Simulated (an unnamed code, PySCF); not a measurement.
# C5H9N: results and run times by method

C5H9N (SMILES C1=CCNCC1) has 15 atoms, and is taken here as neutral and with spin multiplicity 1. A run at the CCSD(T)/def2-TZVPP level (312 basis functions) took 5.5 s in the unnamed code, on one NVIDIA H100 GPU and 2 threads of an AMD EPYC 7R13 (Zen 3).

Neighbour distances: C–N 1.45 Å, C–C 1.33 to 1.53 Å, N–H 1.01 Å, C–H 1.09 to 1.10 Å. Single points, computed with the unnamed code. Each one ran with one NVIDIA H100 GPU and 2 threads of an AMD EPYC 7R13 (Zen 3).

| Method | Basis | Energy (hartree) | Correlation energy (hartree) | HOMO–LUMO gap (eV) | Dipole (D) | Wall time | Notes |
| --- | --- | --- | --- | --- | --- | --- | --- |
| BLYP-D4 | def2-TZVPP (312 functions) | −250.66723 | – | 4.46 | – | 3.3 s |  |
| revPBE-D4 | def2-TZVPP (312 functions) | −250.73056 | – | 4.49 | – | 2.9 s |  |
| B97M-V | def2-TZVPP (312 functions) | −250.76419 | – | 5.19 | – | 2.9 s |  |
| r²SCAN-D4 | def2-TZVPP (312 functions) | −250.61628 | – | 4.98 | 0.90 | 3.1 s | also forces |
| CAM-B3LYP-D4 | def2-TZVPP (312 functions) | −250.63894 | – | 9.37 | – | 2.3 s |  |
| HSE06-D4 | def2-TZVPP (312 functions) | −250.45936 | – | 6.10 | – | 4.6 s |  |
| PBE0-D4 | def2-TZVPP (312 functions) | −250.47498 | – | 6.88 | – | 2.6 s |  |
| PBE-QIDH | def2-TZVPP (312 functions) | −250.42845 | – | – | – | 4.1 s | 6 frozen orbitals |
| MP2 | def2-QZVPP (612 functions) | −250.21085 | −1.10508 | – | – | 6.0 s | 6 frozen orbitals |
| RPA@PBE | def2-TZVPP (312 functions) | −250.73581 | −1.69847 | – | – | 9.5 s | 6 frozen orbitals |
| CCSD(T) | def2-TZVPP (312 functions) | −250.22728 | −1.13289 | – | – | 5.5 s | 6 frozen orbitals |

No ratio to BLYP-D4/def2-TZVPP is drawn for the higher levels, because of different settings or a GPU on a shared host.

Another geometry was used too. Neighbour distances: C–N 1.45 Å, C–C 1.32 to 1.53 Å, N–H 1.02 Å, C–H 1.08 to 1.10 Å. Single points, computed with PySCF 2.14.0. Settings: 6-31G* (102 functions). Each run used 1 thread of an Intel Xeon at 2.7 GHz.

| Method | Energy (hartree) | Correlation energy (hartree) | HOMO–LUMO gap (eV) | Dipole (D) | Notes |
| --- | --- | --- | --- | --- | --- |
| PBE | −250.32377 | – | 4.51 | 0.99 |  |
| r²SCAN | −250.50447 | – | 5.02 | 1.04 |  |
| B3LYP | −250.66466 | – | 6.58 | 1.05 |  |
| B2PLYP | −250.35972 | – | – | – | 6 frozen orbitals |
| CCSD(T) | −249.87697 | −0.88069 | – | – | 6 frozen orbitals |

The CCSD(T)/def2-TZVPP run was launched with `dft run in.yaml --threads 2 --pin off --events-out ev --progress --plain --max-ram 32768MiB --backend cuda --devices 0, --max-vram 18GiB`.

Each time is the wall time of a single run on a shared host, where other jobs can slow it. Other jobs may have used the GPU too. The unnamed code was a development build of December 2026, and later builds may differ in speed. Unless noted, its times include a search for a lower state from other starts. The results hold for the settings shown, and need not be converged.
